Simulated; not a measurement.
# C6H7OS: results and run times by method

C6H7OS (SMILES CSc1cc[o+]cc1) has 15 atoms, and is taken here with a charge of +1 and with spin multiplicity 1. A run at the CCSD(T)/def2-SVP level (151 basis functions) finished in 70 s, on 2 threads of an Intel Xeon at 2.7 GHz.

Neighbour distances: C–S 1.71 to 1.81 Å, C–O 1.33 to 1.34 Å, C–C 1.36 to 1.43 Å, C–H 1.09 to 1.10 Å. Single points, computed with an electronic-structure code. Each run used 2 threads of an Intel Xeon at 2.7 GHz.
- MP2 (def2-TZVPP, 357 functions; 12 frozen orbitals): 20 s; energy −704.89294 hartree, correlation energy −1.34104 hartree
- CCSD(T) (def2-SVP, 151 functions; 12 frozen orbitals): 70 s; energy −704.25553 hartree, correlation energy −1.19234 hartree

No cost ratio is given, since the runs differ in settings.

Another geometry was used too. Neighbour distances: C–S 1.70 to 1.81 Å, C–O 1.32 to 1.33 Å, C–C 1.36 to 1.42 Å, C–H 1.08 to 1.09 Å. Single point, run with an electronic-structure code. Settings: def2-SVP (151 functions); no search from other starts. r²SCAN-D4 took 3.3 s on 2 threads of an Intel Xeon at 2.7 GHz. Result: energy −705.44552 hartree.

The CCSD(T)/def2-SVP run was launched with `dft run input.yaml --threads 2 --pin off --max-ram 5220MiB --events-out events.jsonl --progress --plain --runs-dir runs`.

Times are wall-clock times, each measured once on a shared host, where other jobs can slow it. The program was a development build of December 2026, and later builds may differ in speed. Unless noted, its times include a search for a lower state from other starts. The results hold for the settings shown, and need not be converged.
